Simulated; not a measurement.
# GaSiH4SF: results and run times by method

GaSiH4SF has 8 atoms, and is taken here with a charge of −1 and with spin multiplicity 2. A run at the B2PLYP/6-31G level (70 basis functions) needed 3.5 s, on 4 threads of an Arm Neoverse V1. Every run below took under a minute.

Neighbour distances include: Ga–S 2.18 Å, Ga–F 1.76 Å, Si–S 2.15 Å, Ga–H 1.55 Å. Single point with forces, run with an electronic-structure code. Settings: def2-mTZVPP (134 functions); unrestricted. ωB97X took 19 s on 4 threads of an Arm Neoverse V1. Result: energy −2714.93763 hartree.

Another geometry was used too. Neighbour distances include: Ga–S 2.21 Å, Ga–F 1.84 Å, Si–S 2.16 Å, Ga–H 1.43 Å. The geometry need not be a minimum. Single point, run with an electronic-structure code. Settings: 6-31G (70 functions); unrestricted; scalar-relativistic. B2PLYP (20 frozen orbitals) took 3.5 s on 4 threads of an Arm Neoverse V1. Result: energy −2730.42734 hartree.

The B2PLYP/6-31G run was launched with `dft run in.yaml --threads 4 --pin off --events-out ev --progress --plain --max-ram 10444MiB`.

Times are wall-clock times, each measured once on a shared host, where other jobs can slow it. The times of the program are those of a development build of December 2026. Unless noted, its times include a search for a lower state from other starts. The results hold for the settings shown, and need not be converged.
